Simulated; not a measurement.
# Timings for AlSi2NH3Cl: HF and r²SCAN

AlSi2NH3Cl has 8 atoms, and is taken here as neutral and with spin multiplicity 1. A run at the r²SCAN-D4/def2-SVP level (101 basis functions) finished in 1.6 s, on 2 threads of an Intel Xeon Platinum 8375C (Ice Lake).

Neighbour distances include: Al–Cl 2.04 Å, Si–Si 2.27 Å, Al–Si 2.48 Å, Si–N 1.71 Å. Single points, run with an electronic-structure code. Hardware for each run: 2 threads of an Intel Xeon Platinum 8375C (Ice Lake).

| Method | Basis | Energy (hartree) | HOMO–LUMO gap (eV) | Wall time | Notes |
| --- | --- | --- | --- | --- | --- |
| r²SCAN-D4 | def2-SVP (101 functions) | −1337.60133 | 0.78 | 1.6 s | no search from other starts |
| HF | STO-3G (44 functions) | −1320.28592 | – | 0.26 s |  |

No cost ratio is given, since the runs differ in settings.

The r²SCAN-D4/def2-SVP run was launched with `dft run input.yaml --threads 2 --pin off --max-ram 4350MiB --events-out events.jsonl --progress --plain --runs-dir runs`.

Each time is the wall time of a single run on a shared host, where other jobs can slow it. The times of the program are those of a development build of December 2026. Unless noted, its times include a search for a lower state from other starts. Results belong to these settings; their convergence is not shown here.
